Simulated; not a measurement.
What PBE and B3LYP cost for CH3BSi

CH3BSi (SMILES B#[Si]C) has 6 atoms, and is taken here as neutral and with spin multiplicity 1. A run at the B3LYP-D4/def2-TZVPP level (146 basis functions) needed 4.7 s, on 2 threads of an Arm Neoverse V2. Every run below took under a minute.

Neighbour distances: Si–C 1.90 Å, B–Si 1.87 Å, C–H 1.09 Å. Single points, computed with an electronic-structure code. Settings: def2-TZVPP (146 functions). Each one ran with 2 threads of an Arm Neoverse V2.

Method     Energy (hartree)  HOMO–LUMO gap (eV)  Wall time
PBE-D4     −353.82822        –                   2.4 s
r²SCAN-D4  −353.99212        –                   4.4 s
B3LYP-D4   −354.09719        –                   4.7 s
PBE0-D4    −353.85361        1.55                3.9 s
ωB97M-V    −354.00138        –                   27 s

At the same numerical settings on the same kind of machine, r²SCAN-D4 took about 1.8 times as long as PBE-D4, and ωB97M-V about 11 times.

The B3LYP-D4 run was launched with:
    dft run in.yaml --threads 2 --pin off --events-out ev --progress --plain --max-ram 4352MiB

Times are wall-clock times, each measured once on a host shared with other jobs, which makes it rough. The program was a development build of December 2026, and later builds may differ in speed. Unless noted, its times include a search for a lower state from other starts. Results belong to these settings; their convergence is not shown here.
